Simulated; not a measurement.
# C6H5CoO3 at 3 levels of theory: results, times and hardware

C6H5CoO3 has 15 atoms, and is taken here with a charge of +1 and with spin multiplicity 2. A run at the PBE0-D4/def2-TZVP level (354 basis functions) took 33 s, on 4 threads of an AMD EPYC 7B13 (Zen 3). Every run below took under a minute.

Neighbour distances: Co–C 1.76 to 2.09 Å, C–O 1.15 Å, C–C 1.42 Å, C–H 1.09 Å. Single points, computed with an electronic-structure code. Settings: def2-TZVP (354 functions); unrestricted; no search from other starts. Hardware for each run: 4 threads of an AMD EPYC 7B13 (Zen 3).

| Method | Energy (hartree) | Wall time | Notes |
| --- | --- | --- | --- |
| PBE-D4 | −1839.35065 | 13 s | started from an earlier run |
| r²SCAN-D4 | −1839.82732 | 25 s | started from an earlier run |
| PBE0-D4 | −1839.29061 | 33 s |  |

No ratio to PBE-D4 is drawn for r²SCAN-D4 or PBE0-D4, because of different settings or a start from an earlier run.

The PBE0-D4 run was launched with `dft run in.yaml --threads 4 --pin off --events-out ev --progress --plain --max-ram 4787MiB`.

Each time is the wall time of a single run on a shared host, where other jobs can slow it. The program was a development build of December 2026, and later builds may differ in speed. Results belong to these settings; their convergence is not shown here.
